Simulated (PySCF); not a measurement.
# How long does PBE0 take for CuAlCl3?

CuAlCl3 has 5 atoms, and is taken here with a charge of +1 and with spin multiplicity 1. A run at the PBE0-D3(BJ)/def2-TZVP level (193 basis functions) finished in 9.2 s in PySCF, on 1 thread of an Arm Neoverse V1. Every run below took under a minute.

Neighbour distances: Cu–Cl 2.37 to 2.38 Å, Cu–Al 2.91 Å, Al–Cl 2.03 to 2.14 Å. Single points, computed with PySCF 2.14.0 (with in-house routines). Settings: def2-TZVP (193 functions); density fitting. Each run used 1 thread of an Arm Neoverse V1.

| Method | Energy (hartree) | HOMO–LUMO gap (eV) | Wall time |
| --- | --- | --- | --- |
| BLYP-D3(BJ) | −3263.66738 | 2.65 | 22 s |
| PBE-D3(BJ) | −3262.62220 | 2.76 | 23 s |
| M06-L | −3263.48379 | 3.40 | 34 s |
| CAM-B3LYP-D3(BJ) | −3263.71805 | 8.19 | 12 s |
| PBE0-D3(BJ) | −3262.75973 | 5.82 | 9.2 s |
| ωB97X-D3(BJ) | −3263.57786 | 10.38 | 11 s |

At the same numerical settings on the same kind of machine, PBE0-D3(BJ) took about 0.40 times as long as PBE-D3(BJ). A ratio under one can come from fewer iterations or a quieter host. No ratio to PBE-D3(BJ) is drawn for M06-L, since the runs differ in settings.

Times are wall-clock times, each measured once on a host shared with other jobs, which makes it rough. The results hold for the settings shown, and need not be converged.
